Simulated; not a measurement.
# The cost of calculations on Al49N47

The system is a supercell of composition Al49N47 with a charge of −1 per cell. A run at the HSE06 level (96 atoms, 1×1×1 shifted k mesh) finished in 2.4 min, on 8 threads of an AMD EPYC 9R45 (Zen 5), building on an earlier run.

Cell: 96 atoms, edges of 10.842, 10.842 and 10.035 Å, angles of 90°, 90° and 120°, 10.64 Å³ per atom. Single points with forces, run with an electronic-structure code. Settings: a 1×1×1 shifted k mesh; spin-polarised; total moment held. Each run used 8 threads of an AMD EPYC 9R45 (Zen 5).

| Method | Basis | Gap (eV) | Largest force (eV/Å) | Net moment (μB) | Wall time | Notes |
| --- | --- | --- | --- | --- | --- | --- |
| PBE | PAW (an earlier set), 420 eV | 0.55 | 0.027 | 1.00 | 4.2 s | started from an earlier run |
| r²SCAN | PAW (an earlier set), 500 eV | 0.96 | 0.141 | 1.00 | 16 s |  |
| HSE06 | PAW (an earlier set), 420 eV | 1.36 | 0.101 | 1.00 | 2.4 min | started from an earlier run; also populations, field gradients and analysis of states |

No ratio to PBE is drawn for r²SCAN or HSE06, since the runs differ in settings. The gap is 0.81 eV wider with HSE06 than with PBE.

The HSE06 run was launched with `dft run input.yaml --threads 8 --pin off --max-ram 19783MiB --backend cpu --events-out ev --progress --plain --runs-dir out`.

Each time is the wall time of a single run on a shared host, where other jobs can slow it. The times of the program are those of a development build of December 2026. With spin, its times can include a search for a lower state. Gaps lie between the cell's highest filled and lowest empty level on the k mesh. Results belong to these settings; their convergence is not shown here.
